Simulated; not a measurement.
# How long does CCSD(T) take for C2H7CaSn?

C2H7CaSn has 11 atoms, and is taken here with a charge of +1 and with spin multiplicity 1. A run at the CCSD(T)/def2-SVP level (113 basis functions) took 18 s, on 2 threads of an Arm Neoverse V1.

Neighbour distances include: Ca–Sn 3.00 Å, Sn–C 2.50 Å, Ca–C 2.45 to 2.80 Å, C–C 1.54 Å. Single points, run with an electronic-structure code. Settings: core potential. Hardware for each run: 2 threads of an Arm Neoverse V1.
- PBE0 (def2-TZVPD, 229 functions; also forces): 11 s; energy −971.86162 hartree, HOMO–LUMO gap 4.76 eV
- MP2 (def2-TZVPP, 246 functions; 11 frozen orbitals): 8.4 s; energy −970.64444 hartree, correlation energy −0.89407 hartree
- CCSD(T) (def2-SVP, 113 functions; 11 frozen orbitals): 18 s; energy −970.17437 hartree, correlation energy −0.60548 hartree

No ratio to PBE0/def2-TZVPD is drawn for MP2/def2-TZVPP or CCSD(T)/def2-SVP, since the runs differ in settings.

The CCSD(T)/def2-SVP run was launched with `dft run input.yaml --threads 2 --pin off --max-ram 4350MiB --events-out events.jsonl --progress --plain --runs-dir runs`.

Times are wall-clock times, each measured once on a host shared with other jobs, which makes it rough. The times of the program are those of a development build of December 2026. Unless noted, its times include a search for a lower state from other starts. Results belong to these settings; their convergence is not shown here.
